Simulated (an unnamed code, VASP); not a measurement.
# Ge12 at 3 levels of theory: results, times and hardware

The system is a slab of composition Ge12. A run at the HSE06 level (12 atoms, 4×2×1 k mesh) finished in 11 min in the unnamed code, on 4 threads of an Intel Xeon at 2.6 GHz (Ice Lake).

Starting cell: 12 atoms, edges of 4.012, 5.673 and 24.029 Å, angles of 90°. Relaxation of the atoms, computed with the unnamed code. Further output: fields on a grid. Settings: plane waves to 500 eV with PAW (an earlier set); an 8×6×1 k mesh; no spin polarisation. r²SCAN took 93 s on 4 threads of an Intel Xeon 6975P-C (Granite Rapids). Result: no gap.

Another structure of this composition: 12 atoms, edges of 4.013, 8.027 and 23.465 Å, angles of 90°. Single point, computed with the unnamed code. Settings: plane waves to 420 eV with PAW (an earlier set); a 4×2×1 k mesh; no spin polarisation. HSE06 took 11 min on 4 threads of an Intel Xeon at 2.6 GHz (Ice Lake). Result: gap 0.31 eV.

Another structure of this composition: 12 atoms, edges of 4.074, 5.762 and 24.185 Å, angles of 90°. Single point with forces and stress, run with VASP 6.6.1. Settings: plane waves to 410 eV with PAW (Ge_d); a 6×6×1 k mesh; no spin polarisation; PBE. Result: no gap, largest force 0.006 eV/Å.

The HSE06 run was launched with `dft run input.yaml --threads 4 --pin off --max-ram 7168MiB --backend cpu --events-out ev --progress --plain --runs-dir out`.

Times are wall-clock times, each measured once on a host shared with other jobs, which makes it rough. The times of the unnamed code are those of a development build of December 2026. Gaps lie between the cell's highest filled and lowest empty level on the k mesh. The results hold for the settings shown, and need not be converged.
